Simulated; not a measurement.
# The cost of calculations on C3HBeZn

C3HBeZn has 6 atoms, and is taken here as neutral and with spin multiplicity 2. A run at the r²SCAN-D4/def2-SVP level (87 basis functions) finished in 2.7 s, on 2 threads of an Intel Xeon Platinum 8375C (Ice Lake). Every run below took under ten seconds.

Neighbour distances: Zn–C 2.07 Å, C–C 1.38 to 1.45 Å, Be–C 1.67 Å, Be–H 1.27 Å. Single points, run with an electronic-structure code. Settings: unrestricted. Hardware for each run: 2 threads of an Intel Xeon Platinum 8375C (Ice Lake).

| Method | Basis | Energy (hartree) | Wall time | Notes |
| --- | --- | --- | --- | --- |
| r²SCAN-D4 | def2-SVP (87 functions) | −1908.39476 | 2.7 s | no search from other starts |
| HF | STO-3G (39 functions) | −1884.50172 | 2.5 s |  |

No ratio is drawn from the two times, since the runs differ in settings. ⟨S²⟩ of the unrestricted determinant reaches 1.80, against 0.75 for a pure spin state.

The r²SCAN-D4/def2-SVP run was launched with `dft run input.yaml --threads 2 --pin off --max-ram 4350MiB --events-out events.jsonl --progress --plain --runs-dir runs`.

Times are wall-clock times, each measured once on a host shared with other jobs, which makes it rough. The program was a development build of December 2026, and later builds may differ in speed. Unless noted, its times include a search for a lower state from other starts. The results hold for the settings shown, and need not be converged.
